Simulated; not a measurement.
# Timings for Ba2ScTi2BiO9: PBE and r²SCAN

The system is a crystal of composition Ba2ScTi2BiO9. A run at the r²SCAN level (15 atoms, 4×4×5 k mesh) took 68 s, on 1 thread of an Intel Xeon Platinum 8375C (Ice Lake). Every run below took under five minutes.

Cell: 15 atoms, space group Cmmm, edges of 9.007, 9.007 and 4.043 Å, angles of 90°, 90° and 142.6°, 13.28 Å³ per atom. Single points with forces, stress, populations and field gradients, computed with an electronic-structure code. Settings: a 4×4×5 k mesh; no spin polarisation. Each one ran with 1 thread of an Intel Xeon Platinum 8375C (Ice Lake).

| Method | Basis | Gap (eV) | Pressure (GPa) | Largest force (eV/Å) | Wall time | Notes |
| --- | --- | --- | --- | --- | --- | --- |
| PBE | PAW, 420 eV | 2.19 | −1.6 | 0.117 | 35 s |  |
| r²SCAN | PAW, 500 eV | 2.56 | −5.1 | 0.162 | 68 s | also fields on a grid |

No ratio is drawn from the two times, since the runs differ in settings.

The r²SCAN run was launched with `dft run input.yaml --threads 1 --pin off --max-ram 2560MiB --backend cpu --events-out ev --progress --plain --runs-dir out`.

Times are wall-clock times, each measured once on a shared host, where other jobs can slow it. The times of the program are those of a development build of December 2026. Gaps are read on the k mesh, which can miss the band edges. The results hold for the settings shown, and need not be converged.
